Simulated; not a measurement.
# C5H4ClNSe: results and run times by method

C5H4ClNSe (SMILES C=Cc1ncc(Cl)[se]1) has 12 atoms, and is taken here as neutral and with spin multiplicity 1. A run at the r²SCAN-D4/def2-SVP level (154 basis functions) took 2.3 s, on 4 threads of an Arm Neoverse V1. Every run below took under ten seconds.

Neighbour distances include: C–Se 1.87 to 1.93 Å, C–Cl 1.70 Å, C–N 1.28 to 1.34 Å, C–C 1.33 to 1.44 Å. Single points, run with an electronic-structure code. Each one ran with 4 threads of an Arm Neoverse V1.

| Method | Basis | Energy (hartree) | Wall time | Notes |
| --- | --- | --- | --- | --- |
| r²SCAN-D4 | def2-SVP (154 functions) | −3108.61249 | 2.3 s | no search from other starts |
| HF | STO-3G (61 functions) | −3071.15082 | 0.34 s |  |

No ratio is drawn from the two times, since the runs differ in settings.

The r²SCAN-D4/def2-SVP run was launched with `dft run input.yaml --threads 4 --pin off --max-ram 7830MiB --events-out events.jsonl --progress --plain --runs-dir runs`.

Each time is the wall time of a single run on a shared host, where other jobs can slow it. The program was a development build of December 2026, and later builds may differ in speed. Unless noted, its times include a search for a lower state from other starts. Results belong to these settings; their convergence is not shown here.
